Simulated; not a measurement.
How long does MP2 take for C6H15NbO3Se?

C6H15NbO3Se has 26 atoms, and is taken here as neutral and with spin multiplicity 1. A run at the MP2/def2-SVP level (264 basis functions) needed 14 s, on 4 threads of an Arm Neoverse V2, building on an earlier run. Every run below took under a minute.

Neighbour distances include: Nb–Se 2.31 Å, Nb–O 1.88 Å, C–O 1.41 Å, C–C 1.52 Å. Single points, run with an electronic-structure code. Settings: no search from other starts. Each one ran with 4 threads of an Arm Neoverse V2.

Method           Basis                      Energy (hartree)  Correlation energy (hartree)  HOMO–LUMO gap (eV)  Wall time  Notes
PBE-D4           def2-TZVP (457 functions)  −2921.40751       –                             3.62                13 s       core potential; started from an earlier run
revPBE-D4        def2-TZVP (457 functions)  −2922.05676       –                             3.61                13 s       core potential; started from an earlier run
r²SCAN-D4        def2-TZVP (457 functions)  −2922.06056       –                             3.93                25 s       core potential; started from an earlier run
HF               STO-3G (105 functions)     −6544.57701       –                             11.53               1.8 s
PBE0-D3(BJ)-ATM  def2-TZVP (457 functions)  −2921.45689       –                             –                   22 s       core potential
r²SCAN0-D4       def2-TZVP (457 functions)  −2921.93506       –                             5.60                39 s       core potential; started from an earlier run
MP2              def2-SVP (264 functions)   −2918.28366       −1.99984                      –                   14 s       18 frozen orbitals; core potential; started from an earlier run

No ratio to PBE-D4/def2-TZVP is drawn for the higher levels, because of different settings or a start from an earlier run.

The MP2/def2-SVP run was launched with:
    dft run in.yaml --threads 4 --pin off --events-out ev --progress --plain --max-ram 6963MiB

Times are wall-clock times, each measured once on a shared host, where other jobs can slow it. The program was a development build of December 2026, and later builds may differ in speed. The results hold for the settings shown, and need not be converged.
